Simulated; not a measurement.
# MgZn15O16: results and run times by method

The system is a periodic cell of composition MgZn15O16. A run at the HSE06 level (96 atoms, 1×1×1 k mesh) needed 54 s, on one NVIDIA H100 GPU and 4 threads of an AMD EPYC 7R13 (Zen 3).

Cell: 96 atoms, space group P1, edges of 9.696, 11.200 and 10.417 Å, angles of 90°, 11.78 Å³ per atom. Single point with forces, populations, fields on a grid and analysis of states, run with an electronic-structure code. Settings: plane waves to 420 eV with PAW; a 1×1×1 k mesh; no spin polarisation. HSE06 took 54 s on one NVIDIA H100 GPU and 4 threads of an AMD EPYC 7R13 (Zen 3). Result: gap 2.69 eV, largest force 0.175 eV/Å.

Starting cell: 96 atoms, space group P1, edges of 9.703, 11.204 and 10.406 Å, angles of 90°, 11.78 Å³ per atom. Relaxation of the atoms and part of the cell, run with an electronic-structure code. Further output: populations and fields on a grid. Settings: plane waves to 420 eV with PAW; a 1×1×1 shifted k mesh; no spin polarisation; symmetry off. PBEsol took 10 s on one NVIDIA H100 GPU and 4 threads of an AMD EPYC 7R13 (Zen 3). Result: relaxed volume 11.78 Å³/atom, gap 1.85 eV.

The HSE06 run was launched with `dft run in.yaml --threads 4 --pin off --max-ram 42750MiB --runs-dir r --events-out ev --progress --plain --backend cuda --devices 0, --max-vram 37GiB`.

Times are wall-clock times, each measured once on a shared host, where other jobs can slow it. Other jobs may have used the GPU too. The times of the program are those of a development build of December 2026. Gaps are read on the k mesh, which can miss the band edges. The results hold for the settings shown, and need not be converged.
